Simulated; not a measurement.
# FeSi15C15: results and run times by method

The system is a supercell of composition FeSi15C15 with a charge of −1 per cell. A run at the HSE06 level (31 atoms, 1×1×1 shifted k mesh) needed 99 s, on 8 threads of an Arm Neoverse V1, building on an earlier run.

Cell: 31 atoms, edges of 6.188, 6.188 and 10.129 Å, angles of 90°, 90° and 120°, 10.83 Å³ per atom. Single points with forces, computed with an electronic-structure code. Settings: a 1×1×1 shifted k mesh; spin-polarised; total moment held. Hardware for each run: 8 threads of an Arm Neoverse V1.

| Method | Basis | Gap (eV) | Largest force (eV/Å) | Net moment (μB) | Wall time | Notes |
| --- | --- | --- | --- | --- | --- | --- |
| PBE | PAW (an earlier set), 550 eV | 0.38 | 0.018 | 1.00 | 7.5 s |  |
| r²SCAN | PAW (an earlier set), 500 eV | 0.66 | 0.513 | 1.00 | 16 s |  |
| HSE06 | PAW (an earlier set), 420 eV | – | 0.595 | – | 99 s | started from an earlier run; also populations, field gradients and analysis of states |

No ratio to PBE is drawn for r²SCAN or HSE06, since the runs differ in settings. At one k point in this cell, the results of HSE06 may be off.

The HSE06 run was launched with `dft run input.yaml --threads 8 --pin off --max-ram 19783MiB --backend cpu --events-out ev --progress --plain --runs-dir out`.

Times are wall-clock times, each measured once on a host shared with other jobs, which makes it rough. The program was a development build of December 2026, and later builds may differ in speed. With spin, its times can include a search for a lower state. Gaps lie between the cell's highest filled and lowest empty level on the k mesh. The 1×1×1 mesh is coarse, and a denser one would cost more. Some runs may not have reached the lowest state. Results belong to these settings; their convergence is not shown here.
